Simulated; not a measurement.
C6H14S at 3 levels of theory: results, times and hardware

C6H14S (SMILES CC(C)C(C)CS) has 21 atoms, and is taken here as neutral and with spin multiplicity 1. A run at the CCSD(T)/def2-SVP level (172 basis functions) finished in 52 s, on 4 threads of an AMD EPYC 7R43 (Zen 3). Every run below took under a minute.

Neighbour distances: C–S 1.84 Å, C–C 1.53 to 1.55 Å, S–H 1.36 Å, C–H 1.11 to 1.12 Å. Single points, run with an electronic-structure code. Hardware for each run: 4 threads of an AMD EPYC 7R43 (Zen 3).

Method   Basis                       Energy (hartree)  Correlation energy (hartree)  Wall time  Notes
MP2      def2-TZVPP (424 functions)  −634.23123        −1.24817                      13 s       11 frozen orbitals
CCSD(T)  def2-SVP (172 functions)    −633.73720        −1.14335                      52 s       11 frozen orbitals

No cost ratio is given, since the runs differ in settings.

Another geometry was used too. Neighbour distances: C–S 1.83 Å, C–C 1.53 to 1.54 Å, S–H 1.33 Å, C–H 1.09 to 1.10 Å. Single point, computed with an electronic-structure code. Settings: def2-SVP (172 functions); no search from other starts. r²SCAN-D4 took 1.9 s on 4 threads of an AMD EPYC 7R43 (Zen 3). Result: energy −634.79036 hartree.

The CCSD(T)/def2-SVP run was launched with:
    dft run input.yaml --threads 4 --pin off --max-ram 8700MiB --events-out events.jsonl --progress --plain --runs-dir runs

Times are wall-clock times, each measured once on a host shared with other jobs, which makes it rough. The times of the program are those of a development build of December 2026. Unless noted, its times include a search for a lower state from other starts. Results belong to these settings; their convergence is not shown here.
